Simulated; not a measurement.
# The cost of calculations on C2H3Cl3CuN

C2H3Cl3CuN has 10 atoms, and is taken here as neutral and with spin multiplicity 3, which need not be its ground state. A run at the PBE-QIDH/def2-TZVPD level (324 basis functions) took 57 s, on 4 threads of an AMD EPYC 7R43 (Zen 3), building on an earlier run. Every run below took under five minutes.

Neighbour distances include: Cu–Cl 2.25 to 2.28 Å, Cu–N 2.01 Å, C–N 1.16 Å, C–C 1.45 Å. Single points, run with an electronic-structure code. Settings: def2-TZVPD (324 functions); unrestricted; no search from other starts. Each run used 4 threads of an AMD EPYC 7R43 (Zen 3).

| Method | Energy (hartree) | Wall time | Notes |
| --- | --- | --- | --- |
| PBE-D4 | −3153.07424 | 27 s | started from an earlier run |
| PBE0-D4 | −3153.15922 | 71 s |  |
| PBE-QIDH | −3152.56730 | 57 s | 27 frozen orbitals; started from an earlier run |

No ratio to PBE-D4 is drawn for PBE0-D4 or PBE-QIDH, because of different settings or a start from an earlier run.

The PBE-QIDH run was launched with `dft run in.yaml --threads 4 --pin off --events-out ev --progress --plain --max-ram 4787MiB`.

Times are wall-clock times, each measured once on a shared host, where other jobs can slow it. The times of the program are those of a development build of December 2026. Results belong to these settings; their convergence is not shown here.
